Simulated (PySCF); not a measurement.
# How long does PBE0 take for CH7OSe?

CH7OSe (SMILES C[OH2+].[SeH2]) has 10 atoms, and is taken here with a charge of +1 and with spin multiplicity 1. An NMR calculation at the PBE0/pcSseg-2 level (233 basis functions) needed 33 s in PySCF, on 1 thread of an Arm Neoverse V1.

Neighbour distances: C–O 1.46 Å, Se–H 1.47 Å, O–H 0.97 to 1.07 Å, C–H 1.09 to 1.10 Å. No bond of normal length joins CH5O and H2Se, which come within 2.01 Å. TDDFT calculation with polarisability, computed with PySCF 2.14.0 (with in-house routines). Settings: def2-SVPD (140 functions); density fitting. CAM-B3LYP (6 singlets and 2 triplets) took 16 s on 1 thread of an Arm Neoverse V1. Result: lowest singlet excitation 6.28 eV, HOMO–LUMO gap 9.89 eV.

The geometry is the same as above. NMR calculation with field gradients, computed with PySCF 2.14.0 (with in-house routines). Settings: pcSseg-2 (233 functions); density fitting. PBE0 took 33 s on 1 thread of an Arm Neoverse V1. Result: mean C shielding 123.1 ppm, mean H shielding 25.62 ppm, HOMO–LUMO gap 7.87 eV.

Times are wall-clock times, each measured once on a shared host, where other jobs can slow it. The results hold for the settings shown, and need not be converged.
